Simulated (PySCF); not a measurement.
# C4H7ClO2: results and run times by method

C4H7ClO2 (SMILES O=C(O)CCCCl) has 14 atoms, and is taken here as neutral and with spin multiplicity 1. An NMR calculation at the PBE0/pcSseg-1 level (161 basis functions) needed 13 s in PySCF, on 1 thread of an Arm Neoverse V2. Every run below took under a minute.

Neighbour distances include: C–Cl 1.79 Å, C–O 1.20 to 1.34 Å, C–C 1.51 to 1.53 Å, O–H 0.97 Å. NMR calculations, computed with PySCF 2.14.0 (with in-house routines). Settings: density fitting. Hardware for each run: 1 thread of an Arm Neoverse V2.
- BLYP (pcSseg-1, 161 functions; also field gradients): 21 s; mean C shielding 104.6 ppm, mean H shielding 28.45 ppm, HOMO–LUMO gap 5.57 eV
- CAM-B3LYP (6-31++G**, 172 functions; also field gradients): 21 s; mean C shielding 129.1 ppm, mean H shielding 28.55 ppm, HOMO–LUMO gap 9.97 eV
- PBE0 (pcSseg-1, 161 functions): 13 s; mean C shielding 114.9 ppm, mean H shielding 28.39 ppm, HOMO–LUMO gap 8.34 eV

No ratio to BLYP/pcSseg-1 is drawn for CAM-B3LYP/6-31++G** or PBE0/pcSseg-1, since the runs differ in settings.

Times are wall-clock times, each measured once on a shared host, where other jobs can slow it. Results belong to these settings; their convergence is not shown here.
